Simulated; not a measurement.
# How long does CCSD(T) take for AlBH2F?

AlBH2F has 5 atoms, and is taken here as neutral and with spin multiplicity 2. A run at the CCSD(T)/def2-TZVPP level (132 basis functions) finished in 17 s, on 2 threads of a virtual AMD Turin.

Neighbour distances: Al–B 2.15 Å, B–F 1.33 Å, B–H 1.24 Å. Single points, run with an electronic-structure code. Settings: def2-TZVPP (132 functions); unrestricted. Each run used 2 threads of a virtual AMD Turin.

| Method | Energy (hartree) | Correlation energy (hartree) | Wall time | Notes |
| --- | --- | --- | --- | --- |
| PBE-D4 | −368.10253 | – | 2.4 s |  |
| r²SCAN-D4 | −368.28491 | – | 4.2 s |  |
| B3LYP-D4 | −368.40693 | – | 2.7 s |  |
| PBE0-D4 | −368.12750 | – | 2.6 s |  |
| ωB97M-V | −368.31079 | – | 7.5 s |  |
| CCSD(T) | −367.70901 | −0.45453 | 17 s | 7 frozen orbitals |

No ratio to PBE-D4 is drawn for the higher levels, because of different settings or searches for a lower state.

The CCSD(T) run was launched with `dft run in.yaml --threads 2 --pin off --events-out ev --progress --plain --max-ram 4352MiB`.

Each time is the wall time of a single run on a shared host, where other jobs can slow it. The times of the program are those of a development build of December 2026. Unless noted, its times include a search for a lower state from other starts. The results hold for the settings shown, and need not be converged.
